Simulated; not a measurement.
NbMoS3: results and run times by method

The system is a crystal of composition NbMoS3. A run at the r²SCAN level (10 atoms, 6×12×6 k mesh) finished in 12 min, on 1 thread of an Arm Neoverse V1.

Cell: 10 atoms, space group P2_1/m, edges of 6.255, 3.272 and 8.749 Å, angles of 90°, 103.8° and 90°, 17.39 Å³ per atom. Single points with forces, stress, bands on a path, DOS, Bader charges and populations, run with an electronic-structure code. Settings: a 6×12×6 k mesh; no spin polarisation. Hardware for each run: 1 thread of an Arm Neoverse V1.

Method  Basis        Gap (eV)  Pressure (GPa)  Largest force (eV/Å)  Wall time  Notes
PBE     PAW, 420 eV  none      0.0             0.006                 7.8 min    also fields on a grid
PBEsol  PAW, 420 eV  none      −5.3            0.218                 7.4 min
r²SCAN  PAW, 500 eV  none      −0.9            0.365                 12 min     also fields on a grid

No ratio to PBE is drawn for r²SCAN, since the runs differ in settings.

The r²SCAN run was launched with:
    dft run input.yaml --threads 1 --pin off --max-ram 2560MiB --backend cpu --events-out ev --progress --plain --runs-dir out

Times are wall-clock times, each measured once on a shared host, where other jobs can slow it. The times of the program are those of a development build of December 2026. The results hold for the settings shown, and need not be converged.
